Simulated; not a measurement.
# What r²SCAN and PBE0 cost for C3H8Se

C3H8Se (SMILES CC(C)[SeH]) has 12 atoms, and is taken here as neutral and with spin multiplicity 3, which need not be its ground state. A run at the PBE0/def2-TZVPD level (240 basis functions) needed 54 s, on 2 threads of an AMD EPYC (Zen 3).

Neighbour distances: C–Se 1.99 Å, C–C 1.52 Å, Se–H 1.47 Å, C–H 1.10 Å. Single point, computed with an electronic-structure code. Settings: def2-TZVPD (240 functions); unrestricted. PBE0 took 54 s on 2 threads of an AMD EPYC (Zen 3). Result: energy −2520.13892 hartree.

Another geometry was used too. Neighbour distances: C–Se 2.01 Å, C–C 1.52 Å, Se–H 1.45 Å, C–H 1.09 Å. Single point, run with an electronic-structure code. Settings: def2-SVP (114 functions); unrestricted; no search from other starts. r²SCAN-D4 took 12 s on 2 threads of an AMD EPYC (Zen 3). Result: energy −2520.05907 hartree.

The PBE0/def2-TZVPD run was launched with `dft run input.yaml --threads 2 --pin off --max-ram 4350MiB --events-out events.jsonl --progress --plain --runs-dir runs`.

Each time is the wall time of a single run on a host shared with other jobs, which makes it rough. The times of the program are those of a development build of December 2026. Unless noted, its times include a search for a lower state from other starts. Results belong to these settings; their convergence is not shown here.
